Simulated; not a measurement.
# The cost of calculations on C4H3NO2S

C4H3NO2S (SMILES O=CC1=NOC(=S)C1) has 11 atoms, and is taken here as neutral and with spin multiplicity 1. A run at the CCSD(T)/def2-SVP level (131 basis functions) needed 1.9 min, on 2 threads of an AMD EPYC (Zen 3).

Neighbour distances include: C–S 1.61 Å, N–O 1.37 Å, C–O 1.20 to 1.37 Å, C–N 1.28 Å. Single points, computed with an electronic-structure code. Each run used 2 threads of an AMD EPYC (Zen 3).

| Method | Basis | Energy (hartree) | Correlation energy (hartree) | Wall time | Notes |
| --- | --- | --- | --- | --- | --- |
| MP2 | def2-TZVPP (301 functions) | −756.42763 | −1.44414 | 61 s | 12 frozen orbitals |
| CCSD(T) | def2-SVP (131 functions) | −755.67118 | −1.24900 | 1.9 min | 12 frozen orbitals |

No ratio is drawn from the two times, since the runs differ in settings.

Another geometry was used too. Neighbour distances include: C–S 1.61 Å, N–O 1.35 Å, C–O 1.20 to 1.36 Å, C–N 1.28 Å. Single point, run with an electronic-structure code. Settings: def2-SVP (131 functions); no search from other starts. r²SCAN-D4 took 9.7 s on 2 threads of an AMD EPYC (Zen 3). Result: energy −756.92267 hartree, HOMO–LUMO gap 2.18 eV.

The CCSD(T)/def2-SVP run was launched with `dft run input.yaml --threads 2 --pin off --max-ram 5220MiB --events-out events.jsonl --progress --plain --runs-dir runs`.

Times are wall-clock times, each measured once on a shared host, where other jobs can slow it. The times of the program are those of a development build of December 2026. Unless noted, its times include a search for a lower state from other starts. The results hold for the settings shown, and need not be converged.
